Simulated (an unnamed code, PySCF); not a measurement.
# The cost of calculations on C6H8FP

C6H8FP (SMILES CP1C=CC(F)C=C1) has 16 atoms, and is taken here as neutral and with spin multiplicity 1.

Neighbour distances: C–P 1.81 to 1.86 Å, C–F 1.40 Å, C–C 1.33 to 1.50 Å, C–H 1.08 to 1.11 Å. Single points, run with the unnamed code. Each one ran with 4 threads of an Arm Neoverse V1.

| Method | Basis | Energy (hartree) | Wall time | Notes |
| --- | --- | --- | --- | --- |
| r²SCAN-D4 | def2-SVP (156 functions) | −674.04175 | 2.4 s | no search from other starts |
| HF | STO-3G (52 functions) | −664.00281 | 0.24 s |  |

No cost ratio is given, since the runs differ in settings.

Another geometry was used too. Neighbour distances: C–P 1.82 to 1.85 Å, C–F 1.38 Å, C–C 1.32 to 1.50 Å, C–H 1.08 to 1.10 Å. NMR calculation with field gradients and fields on a grid, run with PySCF 2.14.0 (with in-house routines). Settings: pcSseg-1 (183 functions); density fitting; PBE0. Result: mean C shielding 76.8 ppm, mean H shielding 27.28 ppm, HOMO–LUMO gap 6.26 eV.

The r²SCAN-D4/def2-SVP run was launched with `dft run input.yaml --threads 4 --pin off --max-ram 7830MiB --events-out events.jsonl --progress --plain --runs-dir runs`.

Times are wall-clock times, each measured once on a host shared with other jobs, which makes it rough. The unnamed code was a development build of December 2026, and later builds may differ in speed. Unless noted, its times include a search for a lower state from other starts. The results hold for the settings shown, and need not be converged.
